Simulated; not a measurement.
BHSCl2: results and run times by method

BHSCl2 has 5 atoms, and is taken here with a charge of +1 and with spin multiplicity 2. A run at the CCSD(T)/def2-TZVPP level (171 basis functions) needed 78 s, on 4 threads of an Arm Neoverse V1. Every run below took under five minutes.

Neighbour distances: B–Cl 1.75 Å, B–S 1.79 Å, S–H 1.34 Å. Single points, run with an electronic-structure code. Settings: unrestricted. Hardware for each run: 4 threads of an Arm Neoverse V1.

Method     Basis                       Energy (hartree)  Correlation energy (hartree)  Wall time  Notes
PBE-D4     def2-TZVPP (171 functions)  −1343.24727       –                             7.5 s
r²SCAN-D4  def2-TZVPP (171 functions)  −1343.72133       –                             17 s
B3LYP-D4   def2-TZVPP (171 functions)  −1343.87618       –                             11 s
PBE0-D4    def2-TZVPP (171 functions)  −1343.34884       –                             8.0 s
ωB97M-V    def2-TZVPP (171 functions)  −1343.73958       –                             15 s
B2PLYP     def2-TZVPP (171 functions)  −1343.40726       –                             5.0 s      16 frozen orbitals
MP2        def2-QZVPP (297 functions)  −1342.30792       −0.66980                      18 s       16 frozen orbitals
CCSD(T)    def2-TZVPP (171 functions)  −1342.29919       −0.69842                      78 s       16 frozen orbitals

No ratio to PBE-D4/def2-TZVPP is drawn for the higher levels, because of different settings or searches for a lower state.

The CCSD(T)/def2-TZVPP run was launched with:
    dft run in.yaml --threads 4 --pin off --events-out ev --progress --plain --max-ram 10444MiB

Each time is the wall time of a single run on a shared host, where other jobs can slow it. The times of the program are those of a development build of December 2026. Unless noted, its times include a search for a lower state from other starts. The results hold for the settings shown, and need not be converged.
